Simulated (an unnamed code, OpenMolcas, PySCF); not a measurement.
# What PBE and CCSDT(Q) cost for AlNH4

AlNH4 has 6 atoms, and is taken here as neutral and with spin multiplicity 3, which need not be its ground state. A run at the CCSDT(Q)/cc-pVDZ level (52 basis functions) took 75 s in the unnamed code, on 1 thread of an Arm Neoverse V1.

Neighbour distances: Al–N 1.90 Å, Al–H 1.76 Å, N–H 1.02 Å. Single points, computed with the unnamed code. Settings: cc-pVDZ (52 functions); unrestricted. Each run used 1 thread of an Arm Neoverse V1.

| Method | Energy (hartree) | Correlation energy (hartree) | Wall time | Notes |
| --- | --- | --- | --- | --- |
| PBE | −299.22612 | – | 6.0 s |  |
| r²SCAN | −299.37885 | – | 9.5 s |  |
| HF | −298.55998 | – | 1.4 s |  |
| B3LYP | −299.46086 | – | 2.1 s |  |
| PBE0 | −299.25217 | – | 2.6 s |  |
| ωB97M-V | −299.37276 | – | 10 s |  |
| B2PLYP | −299.24550 | – | 2.7 s | 6 frozen orbitals |
| RPA@PBE | −298.96666 | −0.43992 | 9.0 s | 6 frozen orbitals |
| CCSD(T) | −298.82203 | −0.26205 | 5.0 s | 6 frozen orbitals |
| CCSDT(Q) | −298.82404 | −0.26406 | 75 s | 6 frozen orbitals |

No ratio to PBE is drawn for the higher levels, because of searches for a lower state. CCSDT(Q) lies 2.01 millihartree below CCSD(T).

Another geometry was used too. Neighbour distances: Al–N 1.78 Å, Al–H 1.54 Å, N–H 1.01 Å. Single points, computed with PySCF 2.14.0. Settings: STO-6G (18 functions); unrestricted.

| Method | Energy (hartree) | Correlation energy (hartree) | Dipole (D) | Notes |
| --- | --- | --- | --- | --- |
| PBE | −297.99809 | – | 3.08 |  |
| r²SCAN | −298.16941 | – | 3.43 |  |
| PBE0 | −298.03038 | – | 3.75 |  |
| B2PLYP | −297.96473 | – | – | 6 frozen orbitals |
| MP2 | −297.40839 | −0.06356 | – | 6 frozen orbitals |
| CISD | −297.43588 | −0.09105 | – | 6 frozen orbitals |
| CCSD(T) | −297.44249 | −0.09766 | – | 6 frozen orbitals |
| CCSDT | −297.44313 | −0.09830 | – | 6 frozen orbitals |

CCSDT lies 0.64 millihartree below CCSD(T).

Another geometry was used too. Neighbour distances: Al–N 1.77 Å, Al–H 1.54 Å, N–H 1.01 Å. Single points, run with OpenMolcas 26.06. Settings: STO-3G (18 functions). Hardware for each run: 1 thread of an Arm Neoverse V1.

| Method | Energy (hartree) | Dipole (D) | Notes |
| --- | --- | --- | --- |
| PBE | −295.45381 | 3.39 | unrestricted |
| r²SCAN | −295.62014 | 3.82 | unrestricted |
| HF | −294.83021 | 7.22 | unrestricted |
| B3LYP | −295.67705 | 3.98 | unrestricted |
| CCSD(T) | −294.92347 | – | 6 frozen orbitals; restricted open-shell |

The CCSDT(Q)/cc-pVDZ run was launched with `dft run in.yaml --threads 1 --pin off --events-out ev --progress --plain --max-ram 2393MiB`.

Times are wall-clock times, each measured once on a host shared with other jobs, which makes it rough. The unnamed code was a development build of December 2026, and later builds may differ in speed. Unless noted, its times include a search for a lower state from other starts. The results hold for the settings shown, and need not be converged.
